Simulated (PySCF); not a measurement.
# C3H2BrOP: results and run times by method

C3H2BrOP (SMILES Brc1occp1) has 8 atoms, and is taken here as neutral and with spin multiplicity 1. An NMR calculation at the PBE0/pcSseg-1 level (143 basis functions) needed 19 s in PySCF, on 1 thread of an Arm Neoverse V1.

Neighbour distances include: C–Br 1.97 Å, C–P 1.67 to 1.80 Å, C–O 1.32 to 1.37 Å, C–C 1.36 Å. TDDFT calculation with polarisability, run with PySCF 2.14.0 (with in-house routines). Settings: def2-SVPD (164 functions); density fitting. ωB97X-D (5 singlets and 2 triplets) took 20 s on 1 thread of an Arm Neoverse V1. Result: lowest singlet excitation 4.84 eV, HOMO–LUMO gap 9.13 eV.

The geometry is the same as above. NMR calculation with field gradients, run with PySCF 2.14.0 (with in-house routines). Settings: pcSseg-1 (143 functions); density fitting. PBE0 took 19 s on 1 thread of an Arm Neoverse V1. Result: mean C shielding 26.9 ppm, mean H shielding 24.01 ppm, HOMO–LUMO gap 5.69 eV.

Each time is the wall time of a single run on a shared host, where other jobs can slow it. The results hold for the settings shown, and need not be converged.
